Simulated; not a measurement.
# Timings for C3H11NZr: HF and r²SCAN

C3H11NZr has 16 atoms, and is taken here as neutral and with spin multiplicity 3, which need not be its ground state. A run at the r²SCAN-D4/def2-SVP level (142 basis functions) took 7.2 s, on 2 threads of an Arm Neoverse V2. Every run below took under ten seconds.

Neighbour distances include: Zr–N 2.64 Å, Zr–C 2.27 to 3.03 Å, C–N 1.40 Å, C–C 1.51 Å. Single points, run with an electronic-structure code. Settings: unrestricted. Each run used 2 threads of an Arm Neoverse V2.
- r²SCAN-D4 (def2-SVP, 142 functions; no search from other starts; core potential): 7.2 s; energy −222.32139 hartree
- HF (STO-3G, 58 functions): 1.1 s; energy −3675.40052 hartree

No cost ratio is given, since the runs differ in settings.

The r²SCAN-D4/def2-SVP run was launched with `dft run input.yaml --threads 2 --pin off --max-ram 6090MiB --events-out events.jsonl --progress --plain --runs-dir runs`.

Times are wall-clock times, each measured once on a shared host, where other jobs can slow it. The program was a development build of December 2026, and later builds may differ in speed. Unless noted, its times include a search for a lower state from other starts. The results hold for the settings shown, and need not be converged.
